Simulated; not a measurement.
# WH4O5 at 12 levels of theory: results, times and hardware

WH4O5 (SMILES [O]=[W]([OH])([OH])([OH])[OH]) has 10 atoms, and is taken here as neutral and with spin multiplicity 1. A run at the CCSD(T)/def2-TZVPP level (267 basis functions) took 13 min, on 4 threads of an Arm Neoverse V1.

Neighbour distances: W–O 1.69 to 1.93 Å, O–H 0.96 Å. Single points, run with an electronic-structure code. Settings: core potential. Hardware for each run: 4 threads of an Arm Neoverse V1.

| Method | Basis | Energy (hartree) | Correlation energy (hartree) | HOMO–LUMO gap (eV) | Dipole (D) | Wall time | Notes |
| --- | --- | --- | --- | --- | --- | --- | --- |
| LDA | def2-TZVPP (267 functions) | −443.26535 | – | 3.98 | – | 1.9 s |  |
| revPBE-D4 | def2-TZVPP (267 functions) | −446.01098 | – | 4.01 | – | 3.1 s |  |
| B97M-V | def2-TZVPP (267 functions) | −445.91636 | – | 4.57 | – | 14 s |  |
| r²SCAN-D4 | def2-TZVPP (267 functions) | −445.90273 | – | 4.46 | 3.37 | 7.0 s | also forces |
| HF | def2-TZVPD (279 functions) | −443.37089 | – | – | – | 2.9 s |  |
| CAM-B3LYP-D4 | def2-TZVPP (267 functions) | −445.86505 | – | 9.01 | – | 5.5 s |  |
| HSE06-D4 | def2-TZVPP (267 functions) | −445.60061 | – | 5.65 | – | 4.6 s |  |
| PBE0-D4 | def2-TZVPP (267 functions) | −445.61792 | – | 6.44 | – | 4.7 s |  |
| B2PLYP | def2-TZVPP (267 functions) | −445.68002 | – | – | – | 9.0 s | 5 frozen orbitals |
| MP2 | def2-QZVPP (486 functions) | −445.28457 | −1.88234 | – | – | 32 s | 5 frozen orbitals |
| RPA@PBE | def2-TZVPP (267 functions) | −445.77393 | −2.50233 | – | – | 12 s | 5 frozen orbitals |
| CCSD(T) | def2-TZVPP (267 functions) | −445.13841 | −1.75476 | – | – | 13 min | 5 frozen orbitals |

At the same numerical settings on the same kind of machine, B2PLYP/def2-TZVPP took about 4.7 times as long as LDA/def2-TZVPP, RPA@PBE/def2-TZVPP about 6.3 times and CCSD(T)/def2-TZVPP about 420 times. No ratio to LDA/def2-TZVPP is drawn for r²SCAN-D4/def2-TZVPP or MP2/def2-QZVPP, since the runs differ in settings.

The CCSD(T)/def2-TZVPP run was launched with `dft run in.yaml --threads 4 --pin off --events-out ev --progress --plain --max-ram 11315MiB`.

Times are wall-clock times, each measured once on a host shared with other jobs, which makes it rough. The times of the program are those of a development build of December 2026. Unless noted, its times include a search for a lower state from other starts. The results hold for the settings shown, and need not be converged.
